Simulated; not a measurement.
# The cost of calculations on C5H12P

C5H12P (SMILES C=C[P+](C)(C)C) has 18 atoms, and is taken here with a charge of +1 and with spin multiplicity 3, which need not be its ground state. A run at the PBE0/def2-SVPD level (220 basis functions) finished in 5.7 s, on 4 threads of an Arm Neoverse V2. Every run below took under ten seconds.

Neighbour distances: C–P 1.80 to 1.81 Å, C–C 1.34 Å, C–H 1.09 to 1.10 Å. Single point, computed with an electronic-structure code. Settings: def2-SVPD (220 functions); unrestricted. PBE0 took 5.7 s on 4 threads of an Arm Neoverse V2. Result: energy −538.11715 hartree.

Another geometry was used too. Neighbour distances: C–P 1.80 to 1.81 Å, C–C 1.32 Å, C–H 1.08 to 1.09 Å. Single point, computed with an electronic-structure code. Settings: def2-SVP (148 functions); unrestricted; no search from other starts. r²SCAN-D4 took 2.8 s on 4 threads of an Arm Neoverse V2. Result: energy −538.32510 hartree.

The PBE0/def2-SVPD run was launched with `dft run input.yaml --threads 4 --pin off --max-ram 7830MiB --events-out events.jsonl --progress --plain --runs-dir runs`.

Times are wall-clock times, each measured once on a host shared with other jobs, which makes it rough. The program was a development build of December 2026, and later builds may differ in speed. Unless noted, its times include a search for a lower state from other starts. The results hold for the settings shown, and need not be converged.
